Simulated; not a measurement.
How long does CCSD(T) take for C4H6O2?

C4H6O2 has 12 atoms, and is taken here with a charge of +1 and with spin multiplicity 2. A run at the CCSD(T)/def2-SVP level (114 basis functions) finished in 7.4 min, on 1 thread of an Arm Neoverse V1. Every run below took under ten minutes.

Neighbour distances: C–O 1.20 to 1.37 Å, C–C 1.32 to 1.49 Å, C–H 1.08 to 1.09 Å. Single points, computed with an electronic-structure code. Settings: def2-SVP (114 functions); unrestricted. Each run used 1 thread of an Arm Neoverse V1.

Method   Energy (hartree)  Correlation energy (hartree)  Wall time  Notes
PBE      −305.54023        –                             36 s
revPBE   −305.81565        –                             35 s
r²SCAN   −305.72478        –                             70 s
HF       −304.13604        –                             17 s
B3LYP    −305.89556        –                             45 s
PBE0     −305.54701        –                             36 s
MP2      −304.98937        −0.85333                      17 s       6 frozen orbitals
CCSD(T)  −305.06961        −0.93357                      7.4 min    6 frozen orbitals

No ratio to PBE is drawn for the higher levels, because of different settings or searches for a lower state. MP2 gives 91 % of the correlation energy of CCSD(T).

The CCSD(T) run was launched with:
    dft run run.yaml --threads 1 --pin off --max-ram 3480MiB --events-out events.jsonl --progress --plain --runs-dir runs

Each time is the wall time of a single run on a shared host, where other jobs can slow it. The program was a development build of December 2026, and later builds may differ in speed. Unless noted, its times include a search for a lower state from other starts. Results belong to these settings; their convergence is not shown here.
